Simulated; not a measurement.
# Nb5: results and run times by method

Nb5 has 5 atoms, and is taken here with a charge of +1 and with spin multiplicity 1. A run at the PBE0-D4/def2-TZVP level (200 basis functions) finished in 7.0 s, on 4 threads of an Intel Xeon at 2.6 GHz. Every run below took under ten seconds.

Neighbour distances: Nb–Nb 2.45 to 3.89 Å. Single points, run with an electronic-structure code. Settings: def2-TZVP (200 functions); no search from other starts; core potential. Hardware for each run: 4 threads of an Intel Xeon at 2.6 GHz.

| Method | Energy (hartree) | HOMO–LUMO gap (eV) | Wall time | Notes |
| --- | --- | --- | --- | --- |
| PBE-D4 | −284.74581 | 0.08 | 3.5 s | started from an earlier run |
| r²SCAN-D4 | −284.70479 | 0.25 | 7.5 s | started from an earlier run |
| PBE0-D4 | −284.47753 | 1.46 | 7.0 s |  |

No ratio to PBE-D4 is drawn for r²SCAN-D4 or PBE0-D4, because of different settings or a start from an earlier run.

The PBE0-D4 run was launched with `dft run in.yaml --threads 4 --pin off --events-out ev --progress --plain --max-ram 4787MiB`.

Each time is the wall time of a single run on a shared host, where other jobs can slow it. The program was a development build of December 2026, and later builds may differ in speed. Results belong to these settings; their convergence is not shown here.
